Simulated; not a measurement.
What PBE and CCSD(T) cost for BH2TeO

BH2TeO has 5 atoms, and is taken here with a charge of −1 and with spin multiplicity 1. A run at the CCSD(T)/def2-TZVPPD level (170 basis functions) needed 57 s, on 2 threads of an Arm Neoverse V2.

Neighbour distances: B–Te 2.71 Å, B–O 1.22 Å, Te–H 1.65 to 1.81 Å. Single points, run with an electronic-structure code. Settings: def2-TZVPPD (170 functions); core potential. Hardware for each run: 2 threads of an Arm Neoverse V2.

Method     Energy (hartree)  Correlation energy (hartree)  HOMO–LUMO gap (eV)  Wall time  Notes
PBE-D4     −369.27242        –                             –                   1.7 s
r²SCAN-D4  −369.44170        –                             –                   3.0 s
B3LYP-D4   −369.50031        –                             –                   2.7 s
PBE0-D4    −369.28563        –                             4.19                2.3 s
ωB97M-V    −369.32639        –                             –                   8.5 s
CCSD(T)    −368.61727        −0.84297                      –                   57 s       6 frozen orbitals

With matching settings and hardware, r²SCAN-D4 took about 1.7 times as long as PBE-D4, ωB97M-V about 5.0 times and CCSD(T) about 34 times.

The CCSD(T) run was launched with:
    dft run in.yaml --threads 2 --pin off --events-out ev --progress --plain --max-ram 4352MiB

Times are wall-clock times, each measured once on a shared host, where other jobs can slow it. The times of the program are those of a development build of December 2026. Unless noted, its times include a search for a lower state from other starts. Results belong to these settings; their convergence is not shown here.
